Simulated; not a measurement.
# The cost of calculations on C4HO

C4HO (SMILES O=c1c2[cH+]c12) has 6 atoms, and is taken here with a charge of +1 and with spin multiplicity 1. A run at the r²SCAN-D4/def2-SVP level (75 basis functions) took 1.0 s, on 2 threads of an Arm Neoverse V1. Every run below took under ten seconds.

Neighbour distances: C–O 1.14 Å, C–C 1.37 to 1.64 Å, C–H 1.08 Å. Single points, computed with an electronic-structure code. Hardware for each run: 2 threads of an Arm Neoverse V1.

| Method | Basis | Energy (hartree) | Wall time | Notes |
| --- | --- | --- | --- | --- |
| r²SCAN-D4 | def2-SVP (75 functions) | −227.42514 | 1.0 s | no search from other starts |
| HF | STO-3G (26 functions) | −223.50578 | 0.12 s |  |

No cost ratio is given, since the runs differ in settings.

The r²SCAN-D4/def2-SVP run was launched with `dft run input.yaml --threads 2 --pin off --max-ram 4350MiB --events-out events.jsonl --progress --plain --runs-dir runs`.

Each time is the wall time of a single run on a host shared with other jobs, which makes it rough. The times of the program are those of a development build of December 2026. Unless noted, its times include a search for a lower state from other starts. Results belong to these settings; their convergence is not shown here.
